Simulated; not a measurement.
# How long does CCSD(T) take for C7H5Cl?

C7H5Cl (SMILES C#CC1=C(Cl)CC=C1) has 13 atoms, and is taken here as neutral and with spin multiplicity 1. A run at the CCSD(T)/def2-SVP level (141 basis functions) finished in 54 s, on 2 threads of an Arm Neoverse V2. Every run below took under a minute.

Neighbour distances: C–Cl 1.72 Å, C–C 1.23 to 1.50 Å, C–H 1.08 to 1.11 Å. Single points, run with an electronic-structure code. Each one ran with 2 threads of an Arm Neoverse V2.

| Method | Basis | Energy (hartree) | Correlation energy (hartree) | Wall time | Notes |
| --- | --- | --- | --- | --- | --- |
| MP2 | def2-TZVPP (329 functions) | −728.76979 | −1.28392 | 20 s | 12 frozen orbitals |
| CCSD(T) | def2-SVP (141 functions) | −728.17269 | −1.13926 | 54 s | 12 frozen orbitals |

No ratio is drawn from the two times, since the runs differ in settings.

Another geometry was used too. Neighbour distances: C–Cl 1.71 Å, C–C 1.20 to 1.49 Å, C–H 1.05 to 1.09 Å. Single point, computed with an electronic-structure code. Settings: def2-SVP (141 functions); no search from other starts. r²SCAN-D4 took 3.6 s on 2 threads of an Arm Neoverse V2. Result: energy −729.31801 hartree, HOMO–LUMO gap 3.44 eV.

The CCSD(T)/def2-SVP run was launched with `dft run input.yaml --threads 2 --pin off --max-ram 5220MiB --events-out events.jsonl --progress --plain --runs-dir runs`.

Times are wall-clock times, each measured once on a shared host, where other jobs can slow it. The program was a development build of December 2026, and later builds may differ in speed. Unless noted, its times include a search for a lower state from other starts. Results belong to these settings; their convergence is not shown here.
